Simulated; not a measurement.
# The cost of calculations on BPH2S

BPH2S (SMILES B1PS1) has 5 atoms, and is taken here as neutral and with spin multiplicity 1. A run at the CCSD(T)/def2-TZVPP level (143 basis functions) needed 26 s, on 2 threads of an Intel Xeon at 2.5 GHz (Skylake/Cascade Lake). Every run below took under a minute.

Neighbour distances include: P–S 2.21 Å, B–S 1.74 Å, B–P 1.90 Å, P–H 1.43 Å. Single points, run with an electronic-structure code. Hardware for each run: 2 threads of an Intel Xeon at 2.5 GHz (Skylake/Cascade Lake).
- PBE0 (def2-TZVPD, 144 functions; also forces): 6.6 s; energy −765.33048 hartree, HOMO–LUMO gap 5.70 eV, dipole 0.83 D
- CCSD(T) (def2-TZVPP, 143 functions; 11 frozen orbitals): 26 s; energy −764.62970 hartree, correlation energy −0.47957 hartree

No ratio is drawn from the two times, since the runs differ in settings.

Another geometry was used too. Neighbour distances include: P–S 2.16 Å, B–S 1.73 Å, B–P 1.88 Å, P–H 1.41 Å. Single point, run with an electronic-structure code. Settings: def2-SVP (60 functions); no search from other starts. r²SCAN-D4 took 2.5 s on 2 threads of an Intel Xeon at 2.5 GHz (Skylake/Cascade Lake). Result: energy −765.28008 hartree.

The CCSD(T)/def2-TZVPP run was launched with `dft run input.yaml --threads 2 --pin off --max-ram 4350MiB --events-out events.jsonl --progress --plain --runs-dir runs`.

Times are wall-clock times, each measured once on a host shared with other jobs, which makes it rough. The program was a development build of December 2026, and later builds may differ in speed. Unless noted, its times include a search for a lower state from other starts. The results hold for the settings shown, and need not be converged.
